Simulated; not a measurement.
# The cost of calculations on C3H2BrFN2

C3H2BrFN2 (SMILES Fc1[nH]ncc1Br) has 9 atoms, and is taken here as neutral and with spin multiplicity 1. A run at the CCSD(T)/def2-SVP level (126 basis functions) finished in 67 s, on 2 threads of an Intel Xeon at 2.5 GHz (Skylake/Cascade Lake). Every run below took under five minutes.

Neighbour distances include: C–Br 1.86 Å, C–F 1.32 Å, N–N 1.35 Å, C–N 1.33 to 1.35 Å. Single points, run with an electronic-structure code. Hardware for each run: 2 threads of an Intel Xeon at 2.5 GHz (Skylake/Cascade Lake).

| Method | Basis | Energy (hartree) | Correlation energy (hartree) | Wall time | Notes |
| --- | --- | --- | --- | --- | --- |
| MP2 | def2-TZVPP (262 functions) | −2896.98440 | −1.39068 | 32 s | 15 frozen orbitals |
| CCSD(T) | def2-SVP (126 functions) | −2896.07924 | −1.18139 | 67 s | 15 frozen orbitals |

No ratio is drawn from the two times, since the runs differ in settings.

Another geometry was used too. Neighbour distances include: C–Br 1.88 Å, C–F 1.32 Å, N–N 1.33 Å, C–N 1.31 to 1.35 Å. Single point, computed with an electronic-structure code. Settings: def2-SVP (126 functions); no search from other starts. r²SCAN-D4 took 6.0 s on 2 threads of an Intel Xeon at 2.5 GHz (Skylake/Cascade Lake). Result: energy −2898.25823 hartree, HOMO–LUMO gap 5.48 eV.

The CCSD(T)/def2-SVP run was launched with `dft run input.yaml --threads 2 --pin off --max-ram 5220MiB --events-out events.jsonl --progress --plain --runs-dir runs`.

Each time is the wall time of a single run on a shared host, where other jobs can slow it. The times of the program are those of a development build of December 2026. Unless noted, its times include a search for a lower state from other starts. Results belong to these settings; their convergence is not shown here.
